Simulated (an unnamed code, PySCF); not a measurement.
C4H4F2: results and run times by method

C4H4F2 (SMILES FC=CC=CF) has 10 atoms, and is taken here as neutral and with spin multiplicity 1. A run at the CCSD(T)/def2-TZVPP level (242 basis functions) took 44 s in the unnamed code, on 4 threads of an Intel Xeon 6975P-C (Granite Rapids).

Neighbour distances: C–F 1.33 Å, C–C 1.33 to 1.44 Å, C–H 1.08 to 1.09 Å. Single points, computed with the unnamed code. Each one ran with 4 threads of an Intel Xeon 6975P-C (Granite Rapids).

Method     Basis                       Energy (hartree)  Correlation energy (hartree)  HOMO–LUMO gap (eV)  Wall time  Notes
BLYP-D4    def2-TZVPP (242 functions)  −354.55165        –                             3.93                0.85 s
revPBE-D4  def2-TZVPP (242 functions)  −354.52541        –                             3.97                0.85 s
B97M-V     def2-TZVPP (242 functions)  −354.54532        –                             4.40                2.6 s
r²SCAN-D4  def2-TZVPP (242 functions)  −354.43830        –                             4.29                1.6 s      also forces
HSE06-D4   def2-TZVPP (242 functions)  −354.22065        –                             5.20                1.3 s
PBE0-D4    def2-TZVPP (242 functions)  −354.23756        –                             5.97                1.2 s
ωB97X-V    def2-TZVPP (242 functions)  −354.49486        –                             10.34               2.8 s
B2PLYP     def2-TZVPP (242 functions)  −354.36647        –                             –                   2.5 s      6 frozen orbitals
MP2        def2-QZVPP (462 functions)  −353.99823        −1.21331                      –                   12 s       6 frozen orbitals
RPA@PBE    def2-TZVPP (242 functions)  −354.45960        −1.75921                      –                   2.5 s      6 frozen orbitals
CCSD(T)    def2-TZVPP (242 functions)  −353.96725        −1.19788                      –                   44 s       6 frozen orbitals

At the same numerical settings on the same kind of machine, B2PLYP/def2-TZVPP took about as long as B97M-V/def2-TZVPP, RPA@PBE/def2-TZVPP about as long and CCSD(T)/def2-TZVPP about 17 times as long. No ratio to B97M-V/def2-TZVPP is drawn for MP2/def2-QZVPP, since the runs differ in settings.

Another geometry was used too. Neighbour distances: C–F 1.34 Å, C–C 1.33 to 1.44 Å, C–H 1.08 Å. Single points with forces, computed with PySCF 2.14.0. Each one ran with 1 thread of an Intel Xeon at 2.5 GHz (Skylake/Cascade Lake).

Method  Basis                        Energy (hartree)  Correlation energy (hartree)  HOMO–LUMO gap (eV)  Notes
PBE     aug-cc-pVDZ (174 functions)  −354.12148        –                             3.85
HF      def2-SVP (104 functions)     −352.34807        –                             12.20
PBE0    def2-SVP (104 functions)     −353.82105        –                             5.95
MP2     def2-SVP (104 functions)     −353.23239        −0.88433                      –                   6 frozen orbitals

No ratio to PBE/aug-cc-pVDZ is drawn for PBE0/def2-SVP or MP2/def2-SVP, since the runs differ in settings.

The CCSD(T)/def2-TZVPP run was launched with:
    dft run in.yaml --threads 4 --pin off --events-out ev --progress --plain --max-ram 10444MiB

Times are wall-clock times, each measured once on a shared host, where other jobs can slow it. The times of the unnamed code are those of a development build of December 2026. Unless noted, its times include a search for a lower state from other starts. Results belong to these settings; their convergence is not shown here.
